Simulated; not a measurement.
# What PBE and PBE0 cost for Si2NH7O6

Si2NH7O6 has 16 atoms, and is taken here as neutral and with spin multiplicity 3, which need not be its ground state. A run at the PBE0-D4/def2-TZVP level (333 basis functions) finished in 8.5 s, on one NVIDIA H100 GPU and 2 threads of an AMD EPYC 7R13 (Zen 3). Every run below took under ten seconds.

Neighbour distances: Si–O 1.64 to 1.67 Å, Si–N 1.71 to 1.74 Å, O–H 0.96 to 0.98 Å, N–H 1.02 Å. Single points, computed with an electronic-structure code. Settings: def2-TZVP (333 functions); unrestricted; no search from other starts. Each one ran with one NVIDIA H100 GPU and 2 threads of an AMD EPYC 7R13 (Zen 3).

| Method | Energy (hartree) | Wall time | Notes |
| --- | --- | --- | --- |
| PBE-D4 | −1088.90823 | 7.5 s | started from an earlier run |
| r²SCAN-D4 | −1089.43503 | 4.4 s | started from an earlier run |
| PBE0-D4 | −1088.93880 | 8.5 s |  |

No ratio to PBE-D4 is drawn for r²SCAN-D4 or PBE0-D4, because of different settings or a start from an earlier run.

The PBE0-D4 run was launched with `dft run in.yaml --threads 2 --pin off --events-out ev --progress --plain --max-ram 32768MiB --backend cuda --devices 0, --max-vram 18GiB`.

Times are wall-clock times, each measured once on a host shared with other jobs, which makes it rough. Other jobs may have used the GPU too. The times of the program are those of a development build of December 2026. Results belong to these settings; their convergence is not shown here.
